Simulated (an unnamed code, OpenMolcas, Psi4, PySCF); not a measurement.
# Timings for CH2S: PBE, CCSD(T) and more

CH2S (SMILES C=S) has 4 atoms, and is taken here as neutral and with spin multiplicity 3, which need not be its ground state. A run at the CCSD(T)/def2-TZVPP level (101 basis functions) needed 37 s in the unnamed code, on 1 thread of an Arm Neoverse V1.

Neighbour distances: C–S 1.60 Å, C–H 1.09 Å. Single points, computed with the unnamed code. Settings: unrestricted.

| Method | Basis | Energy (hartree) | Correlation energy (hartree) | Wall time | Hardware | Notes |
| --- | --- | --- | --- | --- | --- | --- |
| BLYP | def2-TZVPP (101 functions) | −437.40751 | – | 5.1 s | 1 thread, Arm Neoverse V1 |  |
| revPBE | def2-TZVPP (101 functions) | −437.34487 | – | 5.4 s | 1 thread, Arm Neoverse V1 |  |
| r²SCAN | def2-TZVPP (101 functions) | −437.37658 | – | 11 s | 1 thread, Arm Neoverse V1 |  |
| HF | def2-TZVPP (101 functions) | −436.51413 | – | 3.9 s | 1 thread, Arm Neoverse V1 |  |
| B3LYP | def2-TZVPP (101 functions) | −437.44637 | – | 8.1 s | 1 thread, Arm Neoverse V1 |  |
| HSE06 | def2-TZVPP (101 functions) | −437.22754 | – | 8.1 s | 1 thread, Arm Neoverse V1 |  |
| PBE0 | def2-TZVPP (101 functions) | −437.23739 | – | 7.5 s | 1 thread, Arm Neoverse V1 |  |
| B2PLYP | def2-TZVPP (101 functions) | −437.25921 | – | 9.3 s | 1 thread, Arm Neoverse V1 | 6 frozen orbitals |
| MP2 | def2-TZVPP (101 functions) | −436.81113 | −0.29700 | 3.9 s | 1 thread, Arm Neoverse V1 | 6 frozen orbitals |
| RPA@PBE | def2-TZVPP (101 functions) | −437.02500 | −0.53828 | 10 s | 1 thread, Arm Neoverse V1 | 6 frozen orbitals |
| CCSD(T) | def2-TZVPP (101 functions) | −436.85880 | −0.34467 | 37 s | 1 thread, Arm Neoverse V1 | 6 frozen orbitals |
| CCSDT | STO-3G (16 functions) | −431.72211 | −0.07268 | 0.32 s | 1 thread, Arm Neoverse V2 | 6 frozen orbitals |
| CCSDT(Q) | STO-3G (16 functions) | −431.72215 | −0.07272 | 0.46 s | 1 thread, Arm Neoverse V2 | 6 frozen orbitals |
| CCSDTQ | STO-3G (16 functions) | −431.72216 | −0.07273 | 15 s | 1 thread, Arm Neoverse V2 | 6 frozen orbitals |
| full CI | STO-3G (16 functions) | −431.72214 | – | 0.28 s | 1 thread, Arm Neoverse V2 | 6 frozen orbitals |

No ratio to BLYP/def2-TZVPP is drawn for the higher levels, because of different hardware or settings or searches for a lower state. MP2/def2-TZVPP gives 86 % of the correlation energy of CCSD(T)/def2-TZVPP.

The geometry is the same as above. Single points, run with Psi4 1.11. Settings: def2-TZVPP (101 functions); unrestricted. Hardware for each run: 1 thread of an Intel Xeon at 2.5 GHz (Skylake/Cascade Lake).

| Method | Energy (hartree) | Correlation energy (hartree) | Dipole (D) | Notes |
| --- | --- | --- | --- | --- |
| BLYP | −437.40751 | – | 0.55 |  |
| r²SCAN | −437.37660 | – | 0.71 |  |
| HF | −436.51413 | – | 0.83 |  |
| ωB97M-V | −437.37667 | – | 0.54 |  |
| DSD-PBEP86 | −437.04226 | – | – | 6 frozen orbitals; density fitting for correlation |
| MP2 | −436.81113 | −0.29700 | – | 6 frozen orbitals |
| MP3 | −436.84055 | −0.32642 | – | 6 frozen orbitals |
| CCSD(T) | −436.85880 | −0.34467 | – | 6 frozen orbitals |

MP2 gives 86 % of the correlation energy of CCSD(T).

The geometry is the same as above. Single points, run with PySCF 2.14.0. Settings: def2-TZVPP (101 functions); unrestricted. Each run used 1 thread of an Arm Neoverse V1.

| Method | Energy (hartree) | Correlation energy (hartree) | Dipole (D) | Notes |
| --- | --- | --- | --- | --- |
| PBE | −437.19978 | – | 0.60 |  |
| r²SCAN | −437.37658 | – | 0.71 |  |
| PBE0 | −437.23739 | – | 0.63 |  |
| B2PLYP | −437.25921 | – | – | 6 frozen orbitals |
| CCSD(T) | −436.85880 | −0.34467 | – | 6 frozen orbitals |

The geometry is the same as above. Single points, run with OpenMolcas 26.06.

| Method | Basis | Energy (hartree) | Dipole (D) | Hardware | Notes |
| --- | --- | --- | --- | --- | --- |
| PBE | def2-TZVPP (101 functions) | −437.19978 | 0.60 | 1 thread, Arm Neoverse V2 | unrestricted |
| r²SCAN | def2-TZVPP (101 functions) | −437.37659 | 0.71 | 1 thread, Arm Neoverse V2 | unrestricted |
| HF | def2-TZVPP (101 functions) | −436.51413 | 0.83 | 1 thread, Arm Neoverse V2 | unrestricted |
| PBE0 | def2-TZVPP (101 functions) | −437.23739 | 0.63 | 1 thread, Arm Neoverse V2 | unrestricted |
| CCSD(T) | STO-3G (16 functions) | −431.72187 | – | 1 thread, Arm Neoverse V1 | 6 frozen orbitals; restricted open-shell |

The CCSD(T)/def2-TZVPP (unnamed code) run was launched with `dft run input.yaml --threads 1 --pin off --max-ram 3480MiB --events-out events.jsonl --progress --plain --runs-dir runs`.

Each time is the wall time of a single run on a shared host, where other jobs can slow it. The unnamed code was a development build of December 2026, and later builds may differ in speed. Unless noted, its times include a search for a lower state from other starts. Results belong to these settings; their convergence is not shown here.
